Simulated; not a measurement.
# The cost of calculations on WSi47C48

The system is a supercell of composition WSi47C48 with a charge of +3 per cell. A run at the HSE06 level (96 atoms, 1×1×1 shifted k mesh) needed 32 s, on one NVIDIA GB200 GPU and 8 threads of an Arm Neoverse V2. Every run below took under a minute.

Cell: 96 atoms, edges of 9.234, 10.663 and 10.076 Å, angles of 90°, 10.33 Å³ per atom. Single point with forces, populations and analysis of states, run with an electronic-structure code. Settings: plane waves to 420 eV with PAW; a 1×1×1 shifted k mesh; spin-polarised; symmetry off. HSE06 took 32 s on one NVIDIA GB200 GPU and 8 threads of an Arm Neoverse V2. Result: largest force 0.211 eV/Å.

At one k point in this cell, the results of HSE06 may be off.

Starting cell: 96 atoms, edges of 9.234, 10.663 and 10.076 Å, angles of 90°, 10.33 Å³ per atom. Its atoms' positions may differ from those above. Relaxation of the atoms, run with an electronic-structure code. Further output: populations. Settings: plane waves to 420 eV with PAW; a 1×1×1 shifted k mesh; spin-polarised; symmetry off. PBEsol took 4.8 s on one NVIDIA GB200 GPU and 8 threads of an Arm Neoverse V2. Result: gap 0.05 eV, net moment 0.86 μB.

The HSE06 run was launched with `dft run in.yaml --threads 8 --pin off --max-ram 118750MiB --runs-dir r --events-out ev --progress --plain --backend cuda --devices 0, --max-vram 170GiB`.

Times are wall-clock times, each measured once on a host shared with other jobs, which makes it rough. Other jobs may have used the GPU too. The times of the program are those of a development build of December 2026. With spin, its times can include a search for a lower state. Gaps lie between the cell's highest filled and lowest empty level on the k mesh. Results belong to these settings; their convergence is not shown here.
